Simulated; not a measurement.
# Timings for Si2N2H5OF: LDA, CCSD(T) and more

Si2N2H5OF has 11 atoms, and is taken here as neutral and with spin multiplicity 1. A run at the CCSD(T)/def2-TZVPP level (278 basis functions) finished in 4.6 min, on 4 threads of an Arm Neoverse V2. Every run below took under five minutes.

Neighbour distances include: Si–Si 2.43 Å, Si–F 1.59 Å, Si–O 1.65 to 1.68 Å, Si–N 1.69 to 1.73 Å. Single points, computed with an electronic-structure code. Hardware for each run: 4 threads of an Arm Neoverse V2.

| Method | Basis | Energy (hartree) | Correlation energy (hartree) | HOMO–LUMO gap (eV) | Dipole (D) | Wall time | Notes |
| --- | --- | --- | --- | --- | --- | --- | --- |
| LDA | def2-TZVPP (278 functions) | −862.58219 | – | 6.21 | – | 1.4 s |  |
| BLYP-D4 | def2-TZVPP (278 functions) | −866.92268 | – | 6.22 | – | 2.1 s |  |
| B97M-V | def2-TZVPP (278 functions) | −866.74362 | – | 6.92 | – | 9.5 s |  |
| r²SCAN-D4 | def2-TZVPP (278 functions) | −866.78443 | – | 7.04 | 2.56 | 6.0 s | also forces |
| HSE06-D4 | def2-TZVPP (278 functions) | −866.40177 | – | 7.80 | – | 3.7 s |  |
| PBE0-D4 | def2-TZVPP (278 functions) | −866.42806 | – | 8.58 | – | 3.6 s |  |
| r²SCANh-D4 | def2-TZVPP (278 functions) | −866.76606 | – | 7.87 | – | 6.5 s |  |
| B2PLYP | def2-TZVPP (278 functions) | −866.54867 | – | – | – | 6.5 s | 14 frozen orbitals |
| MP2 | def2-QZVPP (518 functions) | −865.65177 | −1.22271 | – | – | 25 s | 14 frozen orbitals |
| RPA@PBE | def2-TZVPP (278 functions) | −866.09130 | −1.77464 | – | – | 6.5 s | 14 frozen orbitals |
| CCSD(T) | def2-TZVPP (278 functions) | −865.59408 | −1.19853 | – | – | 4.6 min | 14 frozen orbitals |

At the same numerical settings on the same kind of machine, B2PLYP/def2-TZVPP took about 4.8 times as long as LDA/def2-TZVPP, RPA@PBE/def2-TZVPP about 4.8 times and CCSD(T)/def2-TZVPP about 200 times. No ratio to LDA/def2-TZVPP is drawn for r²SCAN-D4/def2-TZVPP or MP2/def2-QZVPP, since the runs differ in settings.

The CCSD(T)/def2-TZVPP run was launched with `dft run in.yaml --threads 4 --pin off --events-out ev --progress --plain --max-ram 10444MiB`.

Each time is the wall time of a single run on a shared host, where other jobs can slow it. The times of the program are those of a development build of December 2026. Unless noted, its times include a search for a lower state from other starts. Results belong to these settings; their convergence is not shown here.
